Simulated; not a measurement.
# The cost of calculations on CB2

CB2 has 3 atoms, and is taken here as neutral and with spin multiplicity 3, which need not be its ground state. A run at the CCSDT(Q)/cc-pVTZ level (90 basis functions) took 13 s, on one NVIDIA H100 GPU and 2 threads of an AMD EPYC 7R13 (Zen 3). Every run below took under a minute.

Neighbour distances: B–C 1.36 Å. Single points, computed with an electronic-structure code. Settings: cc-pVTZ (90 functions); unrestricted.

| Method | Energy (hartree) | Correlation energy (hartree) | Wall time | Hardware | Notes |
| --- | --- | --- | --- | --- | --- |
| PBE | −87.43685 | – | 2.5 s | 1 × NVIDIA H100 + 2 threads, AMD EPYC 7R13 (Zen 3) |  |
| r²SCAN | −87.51816 | – | 1.6 s | 1 × NVIDIA H100 + 2 threads, AMD EPYC 7R13 (Zen 3) | also forces |
| HF | −87.03510 | – | 2.2 s | 1 thread, AMD EPYC 7R13 (Zen 3) |  |
| B3LYP | −87.57471 | – | 1.3 s | 1 × NVIDIA H100 + 2 threads, AMD EPYC 7R13 (Zen 3) |  |
| PBE0 | −87.44373 | – | 1.2 s | 1 × NVIDIA H100 + 2 threads, AMD EPYC 7R13 (Zen 3) | also forces |
| ωB97X-V | −87.52555 | – | 1.7 s | 1 × NVIDIA H100 + 2 threads, AMD EPYC 7R13 (Zen 3) |  |
| B2PLYP | −87.48508 | – | 1.6 s | 1 × NVIDIA H100 + 2 threads, AMD EPYC 7R13 (Zen 3) | 3 frozen orbitals |
| RPA@PBE | −87.49214 | −0.48141 | 2.0 s | 1 × NVIDIA H100 + 2 threads, AMD EPYC 7R13 (Zen 3) | 3 frozen orbitals |
| CCSD(T) | −87.33996 | −0.30486 | 5.5 s | 1 × NVIDIA H100 + 2 threads, AMD EPYC 7R13 (Zen 3) | 3 frozen orbitals; also forces |
| CCSDT(Q) | −87.34348 | −0.30838 | 13 s | 1 × NVIDIA H100 + 2 threads, AMD EPYC 7R13 (Zen 3) | 3 frozen orbitals |

No ratio to PBE is drawn for the higher levels, because of different settings or searches for a lower state. CCSDT(Q) lies 3.52 millihartree below CCSD(T). A busy host probably lengthened the run of HF.

The CCSDT(Q) run was launched with `dft run in.yaml --threads 2 --pin off --events-out ev --progress --plain --max-ram 16896MiB --backend cuda --devices 0, --max-vram 18GiB`.

Times are wall-clock times, each measured once on a shared host, where other jobs can slow it. Other jobs may have used the GPU too. The program was a development build of December 2026, and later builds may differ in speed. Unless noted, its times include a search for a lower state from other starts. Results belong to these settings; their convergence is not shown here.
